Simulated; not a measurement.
# CaGa23N24 at 2 levels of theory: results, times and hardware

The system is a supercell of composition CaGa23N24 with a charge of −1 per cell. A run at the r²SCAN level (48 atoms, 4×3×2 k mesh) needed 4.5 min, on 4 threads of an Arm Neoverse V1. Every run below took under ten minutes.

Starting cell: 48 atoms, edges of 6.360, 9.540 and 10.332 Å, angles of 90°, 90° and 120°, 11.31 Å³ per atom. Relaxation of the atoms, run with an electronic-structure code. Further output: populations and field gradients. Settings: plane waves to 420 eV with PAW; a 4×3×3 k mesh; no spin polarisation. PBE took 6.9 min on 4 threads of an Intel Xeon Platinum 8259CL (Cascade Lake). Result: gap 1.71 eV.

Cell: 48 atoms, edges of 6.360, 9.540 and 10.332 Å, angles of 90°, 90° and 120°, 11.31 Å³ per atom. Its atoms' positions may differ from those above. Single point with forces, stress, populations and field gradients, computed with an electronic-structure code. Settings: plane waves to 500 eV with PAW; a 4×3×2 k mesh; no spin polarisation. r²SCAN took 4.5 min on 4 threads of an Arm Neoverse V1. Result: gap 2.12 eV, largest force 0.224 eV/Å.

The r²SCAN run was launched with `dft run input.yaml --threads 4 --pin off --max-ram 8192MiB --backend cpu --events-out ev --progress --plain --runs-dir out`.

Times are wall-clock times, each measured once on a shared host, where other jobs can slow it. The times of the program are those of a development build of December 2026. Gaps lie between the cell's highest filled and lowest empty level on the k mesh. The results hold for the settings shown, and need not be converged.
